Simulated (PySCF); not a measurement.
# Timings for C4H6BN: PBE, B3LYP and more

C4H6BN (SMILES C#CC=CBN) has 12 atoms, and is taken here as neutral and with spin multiplicity 1. An NMR calculation at the B3LYP/pcSseg-2 level (300 basis functions) needed 38 s in PySCF, on 1 thread of an Arm Neoverse V1. Every run below took under a minute.

Neighbour distances include: C–C 1.22 to 1.42 Å, B–N 1.39 Å, B–C 1.57 Å, N–H 1.01 Å. NMR calculations, computed with PySCF 2.14.0 (with in-house routines). Settings: pcSseg-2 (300 functions); density fitting.
- KT2: 58 s on 1 thread of an Arm Neoverse V1; mean C shielding 71.9 ppm, mean H shielding 25.93 ppm, HOMO–LUMO gap 3.58 eV
- PBE: 55 s on 1 thread of an Arm Neoverse V1; mean C shielding 60.4 ppm, mean H shielding 25.82 ppm, HOMO–LUMO gap 3.57 eV
- B3LYP: 38 s on 1 thread of an Arm Neoverse V1; mean C shielding 60.8 ppm, mean H shielding 26.16 ppm, HOMO–LUMO gap 5.06 eV
- PBE0: 25 s on 1 thread of an Intel Xeon 6975P-C (Granite Rapids); mean C shielding 64.8 ppm, mean H shielding 25.94 ppm, HOMO–LUMO gap 5.46 eV

With matching settings and hardware, B3LYP took about 0.70 times as long as PBE. A ratio under one can come from fewer iterations or a quieter host. No ratio to PBE is drawn for PBE0, since the runs differ in hardware.

Each time is the wall time of a single run on a host shared with other jobs, which makes it rough. Results belong to these settings; their convergence is not shown here.
